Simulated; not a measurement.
# Zr3N4: results and run times by method

The system is a periodic cell of composition Zr3N4. A run at the PBE0 level (56 atoms, 1×1×1 shifted k mesh) finished in 16 s, on one NVIDIA H100 GPU and 2 threads of an AMD EPYC 7R13 (Zen 3). Every run below took under a minute.

Cell: 56 atoms, space group Pnma, edges of 9.660, 6.533 and 10.770 Å, angles of 90°, 12.14 Å³ per atom. Single points with forces, computed with an electronic-structure code. Settings: plane waves to 420 eV with PAW (an earlier set); a 1×1×1 shifted k mesh; no spin polarisation. Hardware for each run: one NVIDIA H100 GPU and 2 threads of an AMD EPYC 7R13 (Zen 3).

| Method | Gap (eV) | Largest force (eV/Å) | Wall time |
| --- | --- | --- | --- |
| PBEsol | 1.60 | 0.082 | 8.7 s |
| PBE0 | 3.42 | 0.209 | 16 s |

No ratio is drawn from the two times, since the runs differ in settings. The gap is 1.82 eV wider with PBE0 than with PBEsol.

Each time is the wall time of a single run on a shared host, where other jobs can slow it. Other jobs may have used the GPU too. The times of the program are those of a development build of December 2026. Gaps are read on the k mesh, which can miss the band edges. The 1×1×1 mesh is coarse, and a denser one would cost more. Results belong to these settings; their convergence is not shown here.
